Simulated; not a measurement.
# Ag2S at 8 levels of theory: results, times and hardware

Ag2S has 3 atoms, and is taken here as neutral and with spin multiplicity 3, which need not be its ground state. A run at the RPA@PBE/def2-TZVP level (117 basis functions) finished in 2.4 s, on 4 threads of an Arm Neoverse V2, building on an earlier run.

Neighbour distances: Ag–Ag 2.76 Å, Ag–S 2.44 Å. Single points, run with an electronic-structure code. Settings: unrestricted; no search from other starts. Each run used 4 threads of an Arm Neoverse V2.

| Method | Basis | Energy (hartree) | Correlation energy (hartree) | Wall time | Notes |
| --- | --- | --- | --- | --- | --- |
| PBE-D4 | def2-TZVP (117 functions) | −692.04168 | – | 1.4 s | core potential; started from an earlier run |
| revPBE-D4 | def2-TZVP (117 functions) | −692.23419 | – | 1.4 s | core potential; started from an earlier run |
| r²SCAN-D4 | def2-TZVP (117 functions) | −692.25223 | – | 3.7 s | core potential; started from an earlier run |
| HF | STO-3G (63 functions) | −10686.40131 | – | 5.5 s |  |
| B3LYP-D4 | def2-TZVP (117 functions) | −692.30599 | – | 1.9 s | core potential; started from an earlier run |
| HSE06-D4 | def2-TZVP (117 functions) | −692.01955 | – | 1.9 s | core potential; started from an earlier run |
| ωB97X-V | def2-TZVP (117 functions) | −692.04142 | – | 14 s | core potential; started from an earlier run |
| RPA@PBE | def2-TZVP (117 functions) | −691.22343 | −1.52415 | 2.4 s | 5 frozen orbitals; core potential; started from an earlier run |

No ratio to PBE-D4/def2-TZVP is drawn for the higher levels, because of a start from an earlier run. ⟨S²⟩ of the unrestricted determinant reaches 2.98, against 2.00 for a pure spin state.

The RPA@PBE/def2-TZVP run was launched with `dft run in.yaml --threads 4 --pin off --events-out ev --progress --plain --max-ram 3916MiB`.

Each time is the wall time of a single run on a host shared with other jobs, which makes it rough. The program was a development build of December 2026, and later builds may differ in speed. The results hold for the settings shown, and need not be converged.
